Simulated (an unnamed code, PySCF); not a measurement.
# The cost of calculations on C4H12Sn

C4H12Sn (SMILES [CH3][Sn]([CH3])([CH3])[CH3]) has 17 atoms, and is taken here as neutral and with spin multiplicity 1. A run at the CCSD(T)/def2-TZVPP level (342 basis functions) finished in 18 s in the unnamed code, on one NVIDIA H100 GPU and 2 threads of an AMD EPYC 7R13 (Zen 3).

Neighbour distances: Sn–C 2.15 Å, C–H 1.09 Å. Single points, computed with the unnamed code. Settings: core potential. Hardware for each run: one NVIDIA H100 GPU and 2 threads of an AMD EPYC 7R13 (Zen 3).

| Method | Basis | Energy (hartree) | Correlation energy (hartree) | HOMO–LUMO gap (eV) | Wall time | Notes |
| --- | --- | --- | --- | --- | --- | --- |
| BLYP-D4 | def2-TZVPP (342 functions) | −373.87476 | – | 6.16 | 2.8 s |  |
| revPBE-D4 | def2-TZVPP (342 functions) | −374.04165 | – | 6.34 | 1.8 s |  |
| B97M-V | def2-TZVPP (342 functions) | −374.01845 | – | 6.69 | 4.5 s |  |
| r²SCAN-D4 | def2-TZVPP (342 functions) | −373.99351 | – | 7.18 | 3.7 s | also forces |
| HSE06-D4 | def2-TZVPP (342 functions) | −373.81354 | – | 7.54 | 3.2 s |  |
| PBE0-D4 | def2-TZVPP (342 functions) | −373.82678 | – | 8.30 | 2.4 s |  |
| r²SCANh-D4 | def2-TZVPP (342 functions) | −373.97775 | – | 7.88 | 2.7 s |  |
| PBE-QIDH | def2-TZVPP (342 functions) | −373.60503 | – | – | 4.5 s | 8 frozen orbitals |
| MP2 | def2-QZVPP (670 functions) | −373.19983 | −1.32271 | – | 5.5 s | 8 frozen orbitals |
| RPA@PBE | def2-TZVPP (342 functions) | −373.53896 | −1.72632 | – | 8.0 s | 8 frozen orbitals |
| CCSD(T) | def2-TZVPP (342 functions) | −373.02203 | −1.15454 | – | 18 s | 8 frozen orbitals |

No ratio to BLYP-D4/def2-TZVPP is drawn for the higher levels, because of different settings or a GPU on a shared host.

Another geometry was used too. Neighbour distances: Sn–C 2.17 Å, C–H 1.09 Å. Single points, computed with PySCF 2.14.0. Settings: def2-TZVPP (342 functions); density fitting; core potential. Hardware for each run: 4 threads of an Intel Xeon at 2.5 GHz (Skylake/Cascade Lake).

| Method | Energy (hartree) | HOMO–LUMO gap (eV) | Notes |
| --- | --- | --- | --- |
| PBE-D4 | −373.78190 | 6.27 |  |
| r²SCAN-D4 | −373.99351 | 7.10 |  |
| PBE0-D4 | −373.82653 | 8.26 |  |
| B2PLYP | −373.64400 | – | 8 frozen orbitals |

The CCSD(T)/def2-TZVPP run was launched with `dft run in.yaml --threads 2 --pin off --events-out ev --progress --plain --max-ram 31744MiB --backend cuda --devices 0, --max-vram 18GiB`.

Each time is the wall time of a single run on a shared host, where other jobs can slow it. Other jobs may have used the GPU too. The unnamed code was a development build of December 2026, and later builds may differ in speed. Unless noted, its times include a search for a lower state from other starts. The results hold for the settings shown, and need not be converged.
